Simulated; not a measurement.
Timings for BeB48N48: PBEsol and HSE06

The system is a supercell of composition BeB48N48. A run at the HSE06 level (97 atoms, 1×1×1 shifted k mesh) finished in 11 s, on one NVIDIA GB200 GPU and 8 threads of an Arm Neoverse V2.

Cell: 97 atoms, edges of 7.623, 8.802 and 8.407 Å, angles of 90°, 5.82 Å³ per atom. Single point with forces, populations and analysis of states, run with an electronic-structure code. Settings: plane waves to 420 eV with PAW; a 1×1×1 shifted k mesh; no spin polarisation; symmetry off. HSE06 took 11 s on one NVIDIA GB200 GPU and 8 threads of an Arm Neoverse V2. Result: gap 3.33 eV, largest force 0.769 eV/Å.

The forces show that the atoms are well away from equilibrium.

Starting cell: 97 atoms, edges of 7.623, 8.802 and 8.407 Å, angles of 90°, 5.82 Å³ per atom. Its atoms' positions may differ from those above. Relaxation of the atoms, run with an electronic-structure code. Further output: populations. Settings: plane waves to 420 eV with PAW; a 1×1×1 shifted k mesh; no spin polarisation; symmetry off. PBEsol took 14 s on one NVIDIA GB200 GPU and 8 threads of an Arm Neoverse V2. Result: gap 2.25 eV.

The HSE06 run was launched with:
    dft run in.yaml --threads 8 --pin off --max-ram 118750MiB --runs-dir r --events-out ev --progress --plain --backend cuda --devices 0, --max-vram 170GiB

Each time is the wall time of a single run on a shared host, where other jobs can slow it. Other jobs may have used the GPU too. The times of the program are those of a development build of December 2026. Gaps lie between the cell's highest filled and lowest empty level on the k mesh. The 1×1×1 mesh is coarse, and a denser one would cost more. The results hold for the settings shown, and need not be converged.
